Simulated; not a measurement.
# How long does r²SCANh take for GaGeH4F?

GaGeH4F (SMILES [F][GaH][GeH3]) has 7 atoms, and is taken here as neutral and with spin multiplicity 3, which need not be its ground state. A run at the r²SCANh-D3(BJ)-ATM/aug-pcseg-2 level (256 basis functions) finished in 86 s, on 2 threads of an AMD EPYC 7R13 (Zen 3). Every run below took under five minutes.

Neighbour distances: Ga–Ge 2.44 Å, Ga–F 1.76 Å, Ge–H 1.54 Å, Ga–H 1.56 Å. Single point with forces, computed with an electronic-structure code. Settings: aug-pcseg-2 (256 functions); restricted open-shell. r²SCANh-D3(BJ)-ATM took 86 s on 2 threads of an AMD EPYC 7R13 (Zen 3). Result: energy −4104.01751 hartree, dipole 3.55 D.

Another geometry was used too. Neighbour distances: Ga–Ge 2.34 Å, Ga–F 1.69 Å, Ge–H 1.47 to 1.48 Å, Ga–H 1.50 Å. The geometry need not be a minimum. Single point with forces, computed with an electronic-structure code. Settings: def2-mTZVPP (116 functions); unrestricted. revPBE0 took 4.0 s on 2 threads of an AMD EPYC 7R13 (Zen 3). Result: energy −4103.67761 hartree, dipole 3.47 D.

The r²SCANh-D3(BJ)-ATM/aug-pcseg-2 run was launched with `dft run in.yaml --threads 2 --pin off --events-out ev --progress --plain --max-ram 22528MiB --backend cpu`.

Each time is the wall time of a single run on a host shared with other jobs, which makes it rough. The times of the program are those of a development build of December 2026. Unless noted, its times include a search for a lower state from other starts. Results belong to these settings; their convergence is not shown here.
